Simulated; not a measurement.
# How long does CCSD(T) take for AuPF4?

AuPF4 has 6 atoms, and is taken here as neutral and with spin multiplicity 3, which need not be its ground state. A run at the CCSD(T)/def2-SVP level (106 basis functions) took 63 s, on 2 threads of an Arm Neoverse V2.

Neighbour distances: Au–P 2.75 Å, P–F 1.58 to 1.64 Å. Single points, run with an electronic-structure code. Settings: unrestricted; core potential. Each run used 2 threads of an Arm Neoverse V2.

| Method | Basis | Energy (hartree) | Correlation energy (hartree) | Wall time | Notes |
| --- | --- | --- | --- | --- | --- |
| MP2 | def2-TZVPP (222 functions) | −875.28703 | −1.74896 | 76 s | 9 frozen orbitals |
| CCSD(T) | def2-SVP (106 functions) | −874.07865 | −1.20960 | 63 s | 9 frozen orbitals |

No ratio is drawn from the two times, since the runs differ in settings.

The CCSD(T)/def2-SVP run was launched with `dft run input.yaml --threads 2 --pin off --max-ram 5220MiB --events-out events.jsonl --progress --plain --runs-dir runs`.

Each time is the wall time of a single run on a shared host, where other jobs can slow it. The times of the program are those of a development build of December 2026. Unless noted, its times include a search for a lower state from other starts. The results hold for the settings shown, and need not be converged.
